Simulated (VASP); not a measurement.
# How long does r²SCAN take for LuSI?

The system is a slab of composition LuSI. A run at the r²SCAN level (3 atoms, 9×9×1 k mesh) finished in 20 min in VASP, with 1 MPI rank on an AMD EPYC (Zen 5).

Cell: 3 atoms, edges of 4.026, 4.026 and 32.000 Å, angles of 90°, 90° and 120°. Single points with forces and stress, computed with VASP 6.6.1. Settings: a 9×9×1 k mesh.

| Method | Basis | Gap (eV) | Largest force (eV/Å) | Wall time | Hardware | Notes |
| --- | --- | --- | --- | --- | --- | --- |
| PBE-D3(BJ) | PAW (I, Lu, S), 520 eV | 3.11 | 0.041 | 4.3 min | 1 MPI rank, Intel Xeon | no spin polarisation; also fields on a grid |
| RPBE-D3(BJ)+SOC | PAW (I, Lu, S), 520 eV | – | 0.944 | 26 min | 1 MPI rank, AMD EPYC (Zen 5) | noncollinear spin; also populations |
| r²SCAN | PAW (I, Lu, S), 580 eV | 3.57 | 0.015 | 20 min | 1 MPI rank, AMD EPYC (Zen 5) | no spin polarisation; also fields on a grid |

No ratio to PBE-D3(BJ) is drawn for r²SCAN, since the runs differ in hardware and settings. The time of r²SCAN includes a first step with PBE, which took 3.0 min.

Each step of the r²SCAN run was launched with `mpirun -np 1 vasp_std > vasp.out`.

Times are wall-clock times, each measured once on a shared host, where other jobs can slow it. Gaps lie between the cell's highest filled and lowest empty level on the k mesh. The results hold for the settings shown, and need not be converged.
